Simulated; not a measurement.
# The cost of calculations on C6H9ClO

C6H9ClO (SMILES OC1=CCCC1CCl) has 17 atoms, and is taken here as neutral and with spin multiplicity 1. A run at the CCSD(T)/def2-SVP level (161 basis functions) took 1.9 min, on 2 threads of an Arm Neoverse V2. Every run below took under five minutes.

Neighbour distances include: C–Cl 1.81 Å, C–O 1.36 Å, C–C 1.35 to 1.55 Å, O–H 0.98 Å. Single points, run with an electronic-structure code. Hardware for each run: 2 threads of an Arm Neoverse V2.

| Method | Basis | Energy (hartree) | Correlation energy (hartree) | Wall time | Notes |
| --- | --- | --- | --- | --- | --- |
| MP2 | def2-TZVPP (385 functions) | −768.34428 | −1.42435 | 27 s | 12 frozen orbitals |
| CCSD(T) | def2-SVP (161 functions) | −767.67010 | −1.25308 | 1.9 min | 12 frozen orbitals |

No ratio is drawn from the two times, since the runs differ in settings.

Another geometry was used too. Neighbour distances include: C–Cl 1.78 Å, C–O 1.36 Å, C–C 1.33 to 1.54 Å, O–H 0.96 Å. Single point, computed with an electronic-structure code. Settings: def2-SVP (161 functions); no search from other starts. r²SCAN-D4 took 5.1 s on 2 threads of an Arm Neoverse V2. Result: energy −768.88677 hartree, HOMO–LUMO gap 5.51 eV.

The CCSD(T)/def2-SVP run was launched with `dft run input.yaml --threads 2 --pin off --max-ram 5220MiB --events-out events.jsonl --progress --plain --runs-dir runs`.

Each time is the wall time of a single run on a shared host, where other jobs can slow it. The times of the program are those of a development build of December 2026. Unless noted, its times include a search for a lower state from other starts. Results belong to these settings; their convergence is not shown here.
